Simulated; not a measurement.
# NHSOF: results and run times by method

NHSOF (SMILES O[N-]SF) has 5 atoms, and is taken here with a charge of −1 and with spin multiplicity 1. A run at the r²SCAN-D4/def2-SVPD level (101 basis functions) took 4.2 s, on 1 thread of an AMD EPYC (Zen 3). Every run below took under ten seconds.

Neighbour distances: S–F 1.95 Å, N–S 1.55 Å, N–O 1.46 Å, O–H 0.97 Å. Single points, run with an electronic-structure code. Hardware for each run: 1 thread of an AMD EPYC (Zen 3).

| Method | Basis | Energy (hartree) | Wall time | Notes |
| --- | --- | --- | --- | --- |
| r²SCAN-D4 | def2-SVPD (101 functions) | −628.16154 | 4.2 s | no search from other starts |
| HF | STO-3G (25 functions) | −619.03963 | 0.34 s |  |

No cost ratio is given, since the runs differ in settings.

The r²SCAN-D4/def2-SVPD run was launched with `dft run input.yaml --threads 1 --pin off --max-ram 2610MiB --events-out events.jsonl --progress --plain --runs-dir runs`.

Each time is the wall time of a single run on a host shared with other jobs, which makes it rough. The program was a development build of December 2026, and later builds may differ in speed. Unless noted, its times include a search for a lower state from other starts. Results belong to these settings; their convergence is not shown here.
